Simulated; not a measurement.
# Timings for C5H4BrNO2: r²SCAN and PBE0

C5H4BrNO2 (SMILES O=C1C=C(Br)NC(=O)C1) has 13 atoms, and is taken here as neutral and with spin multiplicity 3, which need not be its ground state. A run at the PBE0/def2-SVPD level (239 basis functions) needed 44 s, on 2 threads of an Intel Xeon at 2.7 GHz. Every run below took under a minute.

Neighbour distances include: C–Br 1.90 Å, C–O 1.21 to 1.22 Å, C–N 1.38 to 1.40 Å, C–C 1.35 to 1.53 Å. Single point, computed with an electronic-structure code. Settings: def2-SVPD (239 functions); unrestricted. PBE0 took 44 s on 2 threads of an Intel Xeon at 2.7 GHz. Result: energy −2970.87679 hartree.

Another geometry was used too. Neighbour distances include: C–Br 1.90 Å, C–O 1.20 to 1.21 Å, C–N 1.36 to 1.38 Å, C–C 1.34 to 1.52 Å. Single point, computed with an electronic-structure code. Settings: def2-SVP (164 functions); unrestricted; no search from other starts. r²SCAN-D4 took 15 s on 2 threads of an Intel Xeon at 2.7 GHz. Result: energy −2971.37010 hartree.

The PBE0/def2-SVPD run was launched with `dft run input.yaml --threads 2 --pin off --max-ram 5220MiB --events-out events.jsonl --progress --plain --runs-dir runs`.

Each time is the wall time of a single run on a shared host, where other jobs can slow it. The program was a development build of December 2026, and later builds may differ in speed. Unless noted, its times include a search for a lower state from other starts. The results hold for the settings shown, and need not be converged.
